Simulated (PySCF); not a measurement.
The cost of calculations on C8H12N2

C8H12N2 (SMILES NC=[NH2+].c1ccc[cH+]cc1) has 22 atoms, and is taken here with a charge of +2 and with spin multiplicity 1. An NMR calculation at the PBE0/pcSseg-1 level (230 basis functions) finished in 79 s in PySCF, on 1 thread of an Intel Xeon Platinum 8375C (Ice Lake). Every run below took under five minutes.

Neighbour distances: C–N 1.30 Å, C–C 1.39 Å, N–H 1.01 Å, C–H 1.08 to 1.09 Å. No bond of normal length joins C7H7 and CH5N2, which come within 38.35 Å. TDDFT calculation with polarisability, run with PySCF 2.14.0 (with in-house routines). Settings: 3-21G (114 functions); density fitting. WP04 (3 singlets and 2 triplets) took 50 s on 1 thread of an Intel Xeon Platinum 8375C (Ice Lake). Result: lowest singlet excitation 4.99 eV, HOMO–LUMO gap 5.30 eV.

The geometry is the same as above. NMR calculation with field gradients, computed with PySCF 2.14.0 (with in-house routines). Settings: pcSseg-1 (230 functions); density fitting. PBE0 took 79 s on 1 thread of an Intel Xeon Platinum 8375C (Ice Lake). Result: mean C shielding 24.2 ppm, mean H shielding 23.26 ppm, HOMO–LUMO gap 6.09 eV.

Each time is the wall time of a single run on a shared host, where other jobs can slow it. Results belong to these settings; their convergence is not shown here.
